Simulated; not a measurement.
# The cost of calculations on CH6B2O2

CH6B2O2 (SMILES BOBCO) has 11 atoms, and is taken here as neutral and with spin multiplicity 1. A run at the r²SCAN-D4/def2-SVP level (100 basis functions) needed 1.6 s, on 2 threads of an Arm Neoverse V2. Every run below took under ten seconds.

Neighbour distances include: C–O 1.42 Å, B–O 1.30 Å, B–C 1.61 Å, O–H 0.96 Å. Single points, run with an electronic-structure code. Each run used 2 threads of an Arm Neoverse V2.

| Method | Basis | Energy (hartree) | Wall time | Notes |
| --- | --- | --- | --- | --- |
| r²SCAN-D4 | def2-SVP (100 functions) | −241.58468 | 1.6 s | no search from other starts |
| HF | STO-3G (31 functions) | −237.40687 | 0.12 s |  |

No cost ratio is given, since the runs differ in settings.

The r²SCAN-D4/def2-SVP run was launched with `dft run input.yaml --threads 2 --pin off --max-ram 4350MiB --events-out events.jsonl --progress --plain --runs-dir runs`.

Each time is the wall time of a single run on a host shared with other jobs, which makes it rough. The program was a development build of December 2026, and later builds may differ in speed. Unless noted, its times include a search for a lower state from other starts. The results hold for the settings shown, and need not be converged.
